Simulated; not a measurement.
# ScO3: results and run times by method

ScO3 has 4 atoms, and is taken here with a charge of −1 and with spin multiplicity 1. A run at the PBE0-D4/def2-TZVPD level (168 basis functions) finished in 5.0 s, on 4 threads of an Arm Neoverse V1, building on an earlier run. Every run below took under ten seconds.

Neighbour distances: Sc–O 1.68 to 2.09 Å, O–O 1.33 Å. Single points, run with an electronic-structure code. Settings: def2-TZVPD (168 functions); no search from other starts; started from an earlier run. Each run used 4 threads of an Arm Neoverse V1.

| Method | Energy (hartree) | HOMO–LUMO gap (eV) | Wall time |
| --- | --- | --- | --- |
| PBE-D4 | −986.07913 | 0.02 | 1.7 s |
| r²SCAN-D4 | −986.36620 | 0.14 | 3.3 s |
| PBE0-D4 | −986.06482 | 1.09 | 5.0 s |

No ratio to PBE-D4 is drawn for r²SCAN-D4 or PBE0-D4, because of a start from an earlier run. The highest filled level lies above zero in at least one run, where the extra charge is then held only by the finite basis.

The PBE0-D4 run was launched with `dft run in.yaml --threads 4 --pin off --events-out ev --progress --plain --max-ram 3916MiB`.

Times are wall-clock times, each measured once on a host shared with other jobs, which makes it rough. The program was a development build of December 2026, and later builds may differ in speed. Results belong to these settings; their convergence is not shown here.
